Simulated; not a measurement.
# What HF and r²SCAN cost for GaNHOF

GaNHOF (SMILES O[N-][Ga+][F]) has 5 atoms, and is taken here as neutral and with spin multiplicity 1. A run at the r²SCAN-D4/def2-SVP level (79 basis functions) needed 4.8 s, on 1 thread of an AMD EPYC (Zen 3). Every run below took under ten seconds.

Neighbour distances: Ga–F 1.79 Å, Ga–N 1.90 Å, N–O 1.33 Å, O–H 0.98 Å. Single points, run with an electronic-structure code. Each run used 1 thread of an AMD EPYC (Zen 3).
- r²SCAN-D4 (def2-SVP, 79 functions; no search from other starts): 4.8 s; energy −2154.64701 hartree, HOMO–LUMO gap 1.90 eV
- HF (STO-3G, 34 functions): 1.4 s; energy −2126.93162 hartree

No ratio is drawn from the two times, since the runs differ in settings.

The r²SCAN-D4/def2-SVP run was launched with `dft run input.yaml --threads 1 --pin off --max-ram 2610MiB --events-out events.jsonl --progress --plain --runs-dir runs`.

Each time is the wall time of a single run on a shared host, where other jobs can slow it. The program was a development build of December 2026, and later builds may differ in speed. Unless noted, its times include a search for a lower state from other starts. Results belong to these settings; their convergence is not shown here.
